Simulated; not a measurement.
What PBE and CCSD(T) cost for Au2Si3

Au2Si3 has 5 atoms, and is taken here with a charge of −1 and with spin multiplicity 2. A run at the CCSD(T)/def2-SVPD level (142 basis functions) finished in 78 s, on 4 threads of an Intel Xeon 6975P-C (Granite Rapids), building on an earlier run.

Neighbour distances: Au–Au 3.08 Å, Au–Si 2.35 to 2.45 Å, Si–Si 2.27 to 2.28 Å. Single points, computed with an electronic-structure code. Settings: unrestricted; no search from other starts; core potential; started from an earlier run. Each run used 4 threads of an Intel Xeon 6975P-C (Granite Rapids).

Method     Basis                       Energy (hartree)  Correlation energy (hartree)  Wall time  Notes
PBE-D4     def2-TZVPD (215 functions)  −1139.75880       –                             5.0 s      also forces
r²SCAN-D4  def2-TZVPD (215 functions)  −1140.12770       –                             10 s
B3LYP-D4   def2-TZVPD (215 functions)  −1140.23871       –                             9.5 s
HSE06-D4   def2-TZVPD (215 functions)  −1139.69465       –                             9.0 s
PBE0-D4    def2-TZVPD (215 functions)  −1139.71237       –                             7.5 s
MP2        def2-TZVPD (215 functions)  −1137.68109       −1.28333                      8.5 s      15 frozen orbitals
CCSD(T)    def2-SVPD (142 functions)   −1137.17994       −1.09255                      78 s       15 frozen orbitals

No ratio to PBE-D4/def2-TZVPD is drawn for the higher levels, since the runs differ in settings. ⟨S²⟩ of the unrestricted determinant reaches 0.96, against 0.75 for a pure spin state.

The CCSD(T)/def2-SVPD run was launched with:
    dft run in.yaml --threads 4 --pin off --events-out ev --progress --plain --max-ram 4787MiB

Times are wall-clock times, each measured once on a host shared with other jobs, which makes it rough. The times of the program are those of a development build of December 2026. Results belong to these settings; their convergence is not shown here.
